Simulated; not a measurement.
# How long does PBE0 take for C6H4FNO?

C6H4FNO (SMILES O=Cc1cccc(F)n1) has 13 atoms, and is taken here as neutral and with spin multiplicity 3, which need not be its ground state. A run at the PBE0/def2-SVPD level (218 basis functions) needed 65 s, on 2 threads of an Intel Xeon at 2.5 GHz (Skylake/Cascade Lake).

Neighbour distances include: C–F 1.33 Å, C–O 1.21 Å, C–N 1.31 to 1.34 Å, C–C 1.39 to 1.49 Å. Single point, computed with an electronic-structure code. Settings: def2-SVPD (218 functions); unrestricted. PBE0 took 65 s on 2 threads of an Intel Xeon at 2.5 GHz (Skylake/Cascade Lake). Result: energy −459.92661 hartree.

Another geometry was used too. Neighbour distances include: C–F 1.34 Å, C–O 1.20 Å, C–N 1.31 to 1.33 Å, C–C 1.38 to 1.48 Å. Single point, run with an electronic-structure code. Settings: def2-SVP (146 functions); unrestricted; no search from other starts. r²SCAN-D4 took 13 s on 2 threads of an Intel Xeon at 2.5 GHz (Skylake/Cascade Lake). Result: energy −460.17110 hartree.

The PBE0/def2-SVPD run was launched with `dft run input.yaml --threads 2 --pin off --max-ram 5220MiB --events-out events.jsonl --progress --plain --runs-dir runs`.

Each time is the wall time of a single run on a shared host, where other jobs can slow it. The times of the program are those of a development build of December 2026. Unless noted, its times include a search for a lower state from other starts. Results belong to these settings; their convergence is not shown here.
